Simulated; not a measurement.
# How long does HSE06 take for Si127As?

The system is a supercell of composition Si127As. A run at the HSE06 level (128 atoms, 1×1×1 shifted k mesh) finished in 2.0 min, on one NVIDIA GB200 GPU and 8 threads of an Arm Neoverse V2. Every run below took under five minutes.

Cell: 128 atoms, edges of 15.366 Å, angles of 60°, 20.04 Å³ per atom. Single point with forces, populations and analysis of states, run with an electronic-structure code. Settings: plane waves to 420 eV with PAW; a 1×1×1 shifted k mesh; spin-polarised; symmetry off. HSE06 took 2.0 min on one NVIDIA GB200 GPU and 8 threads of an Arm Neoverse V2. Result: largest force 0.051 eV/Å.

At one k point in this cell, the results of HSE06 may be off.

Starting cell: 128 atoms, edges of 15.366 Å, angles of 60°, 20.04 Å³ per atom. Its atoms' positions may differ from those above. Relaxation of the atoms, run with an electronic-structure code. Further output: populations. Settings: plane waves to 420 eV with PAW; a 1×1×1 shifted k mesh; spin-polarised; symmetry off. PBEsol took 9.3 s on one NVIDIA GB200 GPU and 8 threads of an Arm Neoverse V2. Result: gap 0.04 eV, net moment 0.79 μB.

The HSE06 run was launched with `dft run in.yaml --threads 8 --pin off --max-ram 118750MiB --runs-dir r --events-out ev --progress --plain --backend cuda --devices 0, --max-vram 170GiB`.

Times are wall-clock times, each measured once on a host shared with other jobs, which makes it rough. Other jobs may have used the GPU too. The times of the program are those of a development build of December 2026. With spin, its times can include a search for a lower state. Gaps lie between the cell's highest filled and lowest empty level on the k mesh. The results hold for the settings shown, and need not be converged.
